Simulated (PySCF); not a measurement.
# Timings for C4H13NSi2: OLYP, PBE0 and more

C4H13NSi2 (SMILES [SiH3]C[SiH]1CCCN1) has 20 atoms, and is taken here as neutral and with spin multiplicity 1. An NMR calculation at the PBE0/pcSseg-1 level (198 basis functions) needed 40 s in PySCF, on 1 thread of an Arm Neoverse V2.

Neighbour distances include: Si–N 1.72 Å, Si–C 1.89 to 1.90 Å, C–N 1.45 Å, C–C 1.53 Å. NMR calculations, computed with PySCF 2.14.0 (with in-house routines). Settings: density fitting. Each run used 1 thread of an Arm Neoverse V2.
- OLYP (cc-pVDZ, 171 functions; also field gradients): 37 s; mean C shielding 171.6 ppm, mean H shielding 29.54 ppm, HOMO–LUMO gap 5.39 eV
- PBE0 (pcSseg-1, 198 functions; also field gradients and fields on a grid): 40 s; mean C shielding 165.2 ppm, mean H shielding 29.53 ppm, HOMO–LUMO gap 7.39 eV
- ωB97X-D (6-31G, 97 functions; continuum solvent, tetrahydrofuran): 30 s; mean C shielding 182.5 ppm, mean H shielding 31.07 ppm, HOMO–LUMO gap 11.09 eV

No ratio to OLYP/cc-pVDZ is drawn for PBE0/pcSseg-1 or ωB97X-D/6-31G, since the runs differ in settings.

Times are wall-clock times, each measured once on a shared host, where other jobs can slow it. The results hold for the settings shown, and need not be converged.
